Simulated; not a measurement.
# Timings for C2H13NSi3: HF and r²SCAN

C2H13NSi3 (SMILES C[SiH2]CN([SiH3])[SiH3]) has 19 atoms, and is taken here as neutral and with spin multiplicity 1. A run at the r²SCAN-D4/def2-SVP level (161 basis functions) finished in 2.7 s, on 4 threads of an Arm Neoverse V1. Every run below took under ten seconds.

Neighbour distances include: Si–N 1.73 Å, Si–C 1.90 to 1.91 Å, C–N 1.46 Å, Si–H 1.46 to 1.47 Å. Single points, run with an electronic-structure code. Each run used 4 threads of an Arm Neoverse V1.

| Method | Basis | Energy (hartree) | Wall time | Notes |
| --- | --- | --- | --- | --- |
| r²SCAN-D4 | def2-SVP (161 functions) | −1006.74455 | 2.7 s | no search from other starts |
| HF | STO-3G (55 functions) | −992.99084 | 0.26 s |  |

No ratio is drawn from the two times, since the runs differ in settings.

The r²SCAN-D4/def2-SVP run was launched with `dft run input.yaml --threads 4 --pin off --max-ram 7830MiB --events-out events.jsonl --progress --plain --runs-dir runs`.

Each time is the wall time of a single run on a host shared with other jobs, which makes it rough. The program was a development build of December 2026, and later builds may differ in speed. Unless noted, its times include a search for a lower state from other starts. The results hold for the settings shown, and need not be converged.
